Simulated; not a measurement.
# What LDA and r²SCAN cost for YTl3

The system is a crystal of composition YTl3. A run at the r²SCAN level (4 atoms, 8×8×8 k mesh) took 8.3 s, on 2 threads of an Arm Neoverse V2. Every run below took under five minutes.

Cell: 4 atoms, space group Pm-3m, edges of 4.780 Å, angles of 90°, 27.30 Å³ per atom. Single points with forces, stress and populations, run with an electronic-structure code. Settings: an 8×8×8 k mesh; no spin polarisation. Each run used 2 threads of an Arm Neoverse V2.

| Method | Basis | Gap (eV) | Pressure (GPa) | Wall time | Notes |
| --- | --- | --- | --- | --- | --- |
| LDA | PAW, 420 eV | none | −5.2 | 2.7 s |  |
| PBEsol | PAW, 420 eV | none | −3.2 | 2.7 s |  |
| r²SCAN | PAW, 500 eV | none | −1.5 | 8.3 s | also fields on a grid |

No ratio to LDA is drawn for r²SCAN, since the runs differ in settings.

Starting cell: 4 atoms, space group Pm-3m, edges of 4.642 Å, angles of 90°, 25.00 Å³ per atom. Relaxation of cell and atoms, computed with an electronic-structure code. Further output: fields on a grid. Settings: plane waves to 500 eV with PAW; a 10×10×10 k mesh; no spin polarisation. r²SCAN took 99 s on 1 thread of an Intel Xeon Platinum 8259CL (Cascade Lake). Result: relaxed volume 26.45 Å³/atom, no gap.

The r²SCAN (single point) run was launched with `dft run input.yaml --threads 2 --pin off --max-ram 2662MiB --backend cpu --events-out ev --progress --plain --runs-dir out`.

Each time is the wall time of a single run on a shared host, where other jobs can slow it. The program was a development build of December 2026, and later builds may differ in speed. Results belong to these settings; their convergence is not shown here.
